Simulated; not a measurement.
MgSiH2O: results and run times by method

MgSiH2O has 5 atoms, and is taken here as neutral and with spin multiplicity 1. A run at the r²SCAN-D4/def2-SVP level (60 basis functions) finished in 1.2 s, on 1 thread of an Arm Neoverse V2. Every run below took under ten seconds.

Neighbour distances: Mg–Si 2.63 Å, Si–O 1.50 Å, Mg–O 2.25 Å, Mg–H 1.65 Å. Single points, computed with an electronic-structure code. Each one ran with 1 thread of an Arm Neoverse V2.

Method     Basis                    Energy (hartree)  Wall time  Notes
r²SCAN-D4  def2-SVP (60 functions)  −565.63435        1.2 s      no search from other starts
HF         STO-3G (25 functions)    −557.63278        0.10 s

No cost ratio is given, since the runs differ in settings.

The r²SCAN-D4/def2-SVP run was launched with:
    dft run input.yaml --threads 1 --pin off --max-ram 2610MiB --events-out events.jsonl --progress --plain --runs-dir runs

Each time is the wall time of a single run on a host shared with other jobs, which makes it rough. The times of the program are those of a development build of December 2026. Unless noted, its times include a search for a lower state from other starts. The results hold for the settings shown, and need not be converged.
